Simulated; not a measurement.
How long does HSE06 take for HfZn16Si15P32?

The system is a supercell of composition HfZn16Si15P32. A run at the HSE06 level (64 atoms, 1×1×1 shifted k mesh) took 18 s, on one NVIDIA GB200 GPU and 8 threads of an Arm Neoverse V2. Every run below took under a minute.

Cell: 64 atoms, edges of 10.705, 10.705 and 10.445 Å, angles of 90°, 18.70 Å³ per atom. Single points with forces, populations and analysis of states, run with an electronic-structure code. Settings: a 1×1×1 shifted k mesh; no spin polarisation; symmetry off. Each run used one NVIDIA GB200 GPU and 8 threads of an Arm Neoverse V2.

Method  Basis        Gap (eV)  Largest force (eV/Å)  Wall time
r²SCAN  PAW, 500 eV  1.94      0.159                 3.9 s
HSE06   PAW, 420 eV  2.45      0.345                 18 s

No cost ratio is given, since the runs differ in settings.

The HSE06 run was launched with:
    dft run in.yaml --threads 8 --pin off --max-ram 118750MiB --runs-dir r --events-out ev --progress --plain --backend cuda --devices 0, --max-vram 170GiB

Times are wall-clock times, each measured once on a shared host, where other jobs can slow it. Other jobs may have used the GPU too. The times of the program are those of a development build of December 2026. Gaps lie between the cell's highest filled and lowest empty level on the k mesh. Results belong to these settings; their convergence is not shown here.
